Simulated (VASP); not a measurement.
# Timings for Hf3C2: PBE and r²SCAN

The system is a crystal of composition Hf3C2. A run at the r²SCAN level (5 atoms, 12×12×6 k mesh) finished in 10 min in VASP, with 1 MPI rank on an Intel Xeon.

Cell: 5 atoms, space group P-3m1, edges of 3.306, 3.306 and 7.941 Å, angles of 90°, 90° and 120°, 15.03 Å³ per atom. Single points with forces and stress, computed with VASP 6.6.1. Settings: a 12×12×6 k mesh; no spin polarisation. Each run used 1 MPI rank on an Intel Xeon.
- PBE (plane waves to 600 eV with PAW (C, Hf_pv)): 2.9 min; no gap, pressure −0.7 GPa, largest force 0.061 eV/Å
- r²SCAN (plane waves to 660 eV with PAW (C, Hf_pv)): 10 min; no gap, pressure −2.8 GPa, largest force 0.170 eV/Å

No cost ratio is given, since the runs differ in settings. The time of r²SCAN includes a first step with PBE, which took 2.5 min.

Each step of the r²SCAN run was launched with `mpirun -np 1 vasp_std > vasp.out`.

Times are wall-clock times, each measured once on a shared host, where other jobs can slow it. The results hold for the settings shown, and need not be converged.
